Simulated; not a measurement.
# C2H5BO: results and run times by method

C2H5BO (SMILES CB=CO) has 9 atoms, and is taken here as neutral and with spin multiplicity 1. A run at the CCSD(T)/def2-TZVPP level (194 basis functions) finished in 26 s, on 2 threads of an Intel Xeon 6975P-C (Granite Rapids). Every run below took under a minute.

Neighbour distances: C–O 1.38 Å, B–C 1.39 to 1.53 Å, O–H 0.96 Å, C–H 1.09 to 1.10 Å. Single points, computed with an electronic-structure code. Settings: def2-TZVPP (194 functions). Each run used 2 threads of an Intel Xeon 6975P-C (Granite Rapids).

| Method | Energy (hartree) | Correlation energy (hartree) | HOMO–LUMO gap (eV) | Wall time | Notes |
| --- | --- | --- | --- | --- | --- |
| PBE-D4 | −179.06406 | – | – | 1.7 s |  |
| r²SCAN-D4 | −179.18484 | – | – | 2.5 s |  |
| B3LYP-D4 | −179.30911 | – | – | 2.1 s |  |
| PBE0-D4 | −179.07774 | – | 4.02 | 2.1 s |  |
| ωB97M-V | −179.21065 | – | – | 5.0 s |  |
| CCSD(T) | −178.91213 | −0.72552 | – | 26 s | 4 frozen orbitals |

On like hardware and at like settings, r²SCAN-D4 took about 1.4 times as long as PBE-D4, ωB97M-V about 2.9 times and CCSD(T) about 15 times.

The CCSD(T) run was launched with `dft run in.yaml --threads 2 --pin off --events-out ev --progress --plain --max-ram 4352MiB`.

Times are wall-clock times, each measured once on a host shared with other jobs, which makes it rough. The program was a development build of December 2026, and later builds may differ in speed. Unless noted, its times include a search for a lower state from other starts. Results belong to these settings; their convergence is not shown here.
